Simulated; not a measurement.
# BNH4: results and run times by method

BNH4 has 6 atoms, and is taken here as neutral and with spin multiplicity 1. A geometry optimisation at the B3LYP/def2-SVPD level (72 basis functions) needed 17 s, on 1 thread of an Intel Xeon 6975P-C (Granite Rapids). Every run below took under a minute.

Neighbour distances at the start: N–H 1.01 to 1.03 Å, B–H 1.24 Å. No bond of normal length joins BH and NH3, which come within 2.39 Å. Geometry optimisation, computed with an electronic-structure code. Settings: def2-SVPD (72 functions). B3LYP took 17 s on 1 thread of an Intel Xeon 6975P-C (Granite Rapids). Result: energy −81.82731 hartree, dipole 6.14 D.

Neighbour distances at the start: N–H 1.03 to 1.04 Å, B–H 1.27 Å. No bond of normal length joins BH and NH3, which come within 2.39 Å. Geometry optimisation, run with an electronic-structure code. Settings: def2-SVP (48 functions). revPBE took 16 s on 1 thread of an Arm Neoverse V2. Result: energy −81.78540 hartree, dipole 6.07 D.

The B3LYP/def2-SVPD run was launched with `dft run input.yaml --threads 1 --pin off --max-ram 2048MiB --backend cpu --events-out ev --progress --plain --runs-dir out`.

Times are wall-clock times, each measured once on a host shared with other jobs, which makes it rough. The program was a development build of December 2026, and later builds may differ in speed. Unless noted, its times include a search for a lower state from other starts. Results belong to these settings; their convergence is not shown here.
